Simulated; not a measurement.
Al6: results and run times by method

Al6 has 6 atoms, and is taken here as neutral and with spin multiplicity 1. A run at the PBE0-D4/def2-TZVP level (222 basis functions) finished in 8.0 s, on 4 threads of an Arm Neoverse N1.

Neighbour distances: Al–Al 2.59 to 2.68 Å. Single points, run with an electronic-structure code. Settings: def2-TZVP (222 functions); no search from other starts. Each one ran with 4 threads of an Arm Neoverse N1.

Method   Energy (hartree)  HOMO–LUMO gap (eV)  Wall time  Notes
LDA      −1448.35340       0.53                2.4 s      started from an earlier run
PBE-D4   −1453.81748       0.57                5.0 s      started from an earlier run
PBE0-D4  −1453.91988       1.74                8.0 s

No ratio to PBE-D4 is drawn for PBE0-D4, since the runs differ in settings.

The PBE0-D4 run was launched with:
    dft run in.yaml --threads 4 --pin off --events-out ev --progress --plain --max-ram 4787MiB

Each time is the wall time of a single run on a host shared with other jobs, which makes it rough. The times of the program are those of a development build of December 2026. Results belong to these settings; their convergence is not shown here.
